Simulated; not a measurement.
# Sn3Te2: results and run times by method

Sn3Te2 has 5 atoms, and is taken here as neutral and with spin multiplicity 1. A run at the CCSD(T)/def2-SVP level (130 basis functions) needed 20 s, on 4 threads of an Arm Neoverse V2, building on an earlier run. Every run below took under a minute.

Neighbour distances: Sn–Te 2.89 to 3.03 Å, Sn–Sn 3.04 Å. Single points, computed with an electronic-structure code. Settings: no search from other starts; core potential; started from an earlier run. Each one ran with 4 threads of an Arm Neoverse V2.

| Method | Basis | Energy (hartree) | Correlation energy (hartree) | HOMO–LUMO gap (eV) | Wall time | Notes |
| --- | --- | --- | --- | --- | --- | --- |
| PBE-D4 | def2-TZVP (250 functions) | −1179.21188 | – | 1.92 | 4.5 s |  |
| r²SCAN-D4 | def2-TZVP (250 functions) | −1179.65497 | – | 2.10 | 11 s |  |
| PBE0-D4 | def2-TZVP (250 functions) | −1179.25619 | – | 3.13 | 13 s |  |
| B2PLYP | def2-TZVP (250 functions) | −1178.22491 | – | – | 19 s | 20 frozen orbitals |
| MP2 | def2-TZVP (250 functions) | −1176.14760 | −1.88604 | – | 15 s | 20 frozen orbitals |
| RPA@PBE | def2-TZVP (250 functions) | −1176.58308 | −2.39516 | – | 20 s | 20 frozen orbitals |
| CCSD(T) | def2-SVP (130 functions) | −1174.80940 | −0.58586 | – | 20 s | 20 frozen orbitals |

No ratio to PBE-D4/def2-TZVP is drawn for the higher levels, because of different settings or a start from an earlier run.

The CCSD(T)/def2-SVP run was launched with `dft run in.yaml --threads 4 --pin off --events-out ev --progress --plain --max-ram 4787MiB`.

Each time is the wall time of a single run on a shared host, where other jobs can slow it. The times of the program are those of a development build of December 2026. The results hold for the settings shown, and need not be converged.
